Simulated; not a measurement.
# Timings for C4H8FNS: r²SCAN, CCSD(T) and more

C4H8FNS (SMILES CC(=N)CSCF) has 15 atoms, and is taken here as neutral and with spin multiplicity 1. A run at the CCSD(T)/def2-SVP level (142 basis functions) finished in 28 s, on 4 threads of an Arm Neoverse V1. Every run below took under a minute.

Neighbour distances include: C–S 1.79 to 1.82 Å, C–F 1.37 Å, C–N 1.27 Å, C–C 1.50 to 1.51 Å. Single points, run with an electronic-structure code. Hardware for each run: 4 threads of an Arm Neoverse V1.

| Method | Basis | Energy (hartree) | Correlation energy (hartree) | Wall time | Notes |
| --- | --- | --- | --- | --- | --- |
| MP2 | def2-TZVPP (340 functions) | −708.96602 | −1.30427 | 9.0 s | 11 frozen orbitals |
| CCSD(T) | def2-SVP (142 functions) | −708.29312 | −1.13531 | 28 s | 11 frozen orbitals |

No ratio is drawn from the two times, since the runs differ in settings.

Another geometry was used too. Neighbour distances include: C–S 1.81 to 1.84 Å, C–F 1.36 Å, C–N 1.26 Å, C–C 1.49 to 1.50 Å. Single point, run with an electronic-structure code. Settings: def2-SVP (142 functions); no search from other starts. r²SCAN-D4 took 1.9 s on 4 threads of an Arm Neoverse V1. Result: energy −709.44841 hartree.

The CCSD(T)/def2-SVP run was launched with `dft run input.yaml --threads 4 --pin off --max-ram 7830MiB --events-out events.jsonl --progress --plain --runs-dir runs`.

Times are wall-clock times, each measured once on a host shared with other jobs, which makes it rough. The program was a development build of December 2026, and later builds may differ in speed. Unless noted, its times include a search for a lower state from other starts. The results hold for the settings shown, and need not be converged.
